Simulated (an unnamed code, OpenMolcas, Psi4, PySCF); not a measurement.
# LiCl at 17 levels of theory: results, times and hardware

LiCl (SMILES [Li][Cl]) has 2 atoms, and is taken here as neutral and with spin multiplicity 3, which need not be its ground state. A run at the CCSD(T)/cc-pVTZ level (64 basis functions) took 4.8 s in the unnamed code, on 1 thread of an Arm Neoverse V1.

Neighbour distances: Li–Cl 2.01 Å. Single points, computed with the unnamed code. Settings: unrestricted. Each one ran with 1 thread of an Arm Neoverse V1.

| Method | Basis | Energy (hartree) | Correlation energy (hartree) | Wall time | Notes |
| --- | --- | --- | --- | --- | --- |
| BLYP | cc-pVTZ (64 functions) | −467.61906 | – | 9.9 s |  |
| PBE | cc-pVTZ (64 functions) | −467.40893 | – | 8.7 s |  |
| r²SCAN | cc-pVTZ (64 functions) | −467.58395 | – | 23 s |  |
| HF | cc-pVTZ (64 functions) | −466.89379 | – | 1.5 s |  |
| HSE06 | cc-pVTZ (64 functions) | −467.44467 | – | 8.7 s |  |
| PBE0 | cc-pVTZ (64 functions) | −467.45352 | – | 7.5 s |  |
| ωB97M-V | cc-pVTZ (64 functions) | −467.58499 | – | 54 s |  |
| B2PLYP | cc-pVTZ (64 functions) | −467.48403 | – | 7.8 s | 5 frozen orbitals |
| MP2 | cc-pVTZ (64 functions) | −467.06824 | −0.17445 | 1.8 s | 5 frozen orbitals |
| RPA@PBE | cc-pVTZ (64 functions) | −467.22553 | −0.34227 | 14 s | 5 frozen orbitals |
| CCSD(T) | cc-pVTZ (64 functions) | −467.10002 | −0.20623 | 4.8 s | 5 frozen orbitals |
| CCSDT | STO-3G (14 functions) | −461.85930 | −0.00416 | 0.81 s | 5 frozen orbitals |
| CCSDT(Q) | STO-3G (14 functions) | −461.85930 | −0.00416 | 1.9 s | 5 frozen orbitals |
| CCSDTQ | STO-3G (14 functions) | −461.85930 | −0.00416 | 27 s | 5 frozen orbitals |
| full CI | STO-3G (14 functions) | −461.85930 | – | 0.58 s | 5 frozen orbitals |

No ratio to PBE/cc-pVTZ is drawn for the higher levels, because of different settings or searches for a lower state. MP2/cc-pVTZ gives 85 % of the correlation energy of CCSD(T)/cc-pVTZ.

The geometry is the same as above. Single points, computed with Psi4 1.11. Settings: cc-pVTZ (64 functions); unrestricted. Hardware for each run: 1 thread of an Intel Xeon at 2.5 GHz (Skylake/Cascade Lake).

| Method | Energy (hartree) | Correlation energy (hartree) | Dipole (D) | Notes |
| --- | --- | --- | --- | --- |
| PBE | −467.40893 | – | 3.50 | also forces |
| r²SCAN | −467.58393 | – | 3.89 | also forces |
| HF | −466.89379 | – | 4.58 |  |
| HSE06 | −467.47415 | – | 3.71 | also forces |
| B2PLYP | −467.48403 | – | – | 5 frozen orbitals; density fitting for correlation |
| MP2 | −467.06824 | −0.17445 | – | 5 frozen orbitals |
| MP3 | −467.09195 | −0.19816 | – | 5 frozen orbitals |
| CCSD(T) | −467.10002 | −0.20623 | – | 5 frozen orbitals |

MP2 gives 85 % of the correlation energy of CCSD(T).

The geometry is the same as above. Single points, computed with PySCF 2.14.0. Settings: cc-pVTZ (64 functions); unrestricted. Each one ran with 1 thread of an Arm Neoverse V1.

| Method | Energy (hartree) | Correlation energy (hartree) | Dipole (D) | Notes |
| --- | --- | --- | --- | --- |
| PBE | −467.40909 | – | 3.49 |  |
| r²SCAN | −467.58410 | – | 3.90 |  |
| B3LYP | −467.64796 | – | 3.59 |  |
| B2PLYP | −467.48426 | – | – | 5 frozen orbitals |
| CCSD(T) | −467.10042 | −0.20649 | – | 5 frozen orbitals |

The geometry is the same as above. Single points, computed with OpenMolcas 26.06. Settings: cc-pVTZ (64 functions). Hardware for each run: 1 thread of an Arm Neoverse V1.

| Method | Energy (hartree) | Dipole (D) | Notes |
| --- | --- | --- | --- |
| PBE | −467.40893 | 3.49 | unrestricted |
| r²SCAN | −467.58400 | 3.89 | unrestricted |
| HF | −466.89379 | 4.58 | unrestricted |
| PBE0 | −467.45352 | 3.77 | unrestricted |
| CCSD(T) | −467.09999 | – | 5 frozen orbitals; restricted open-shell |

The CCSD(T)/cc-pVTZ (unnamed code) run was launched with `dft run job.yaml --threads 1 --pin off --max-ram 3480MiB --events-out events.jsonl --progress --plain --runs-dir runs`.

Times are wall-clock times, each measured once on a shared host, where other jobs can slow it. The unnamed code was a development build of December 2026, and later builds may differ in speed. Unless noted, its times include a search for a lower state from other starts. The results hold for the settings shown, and need not be converged.
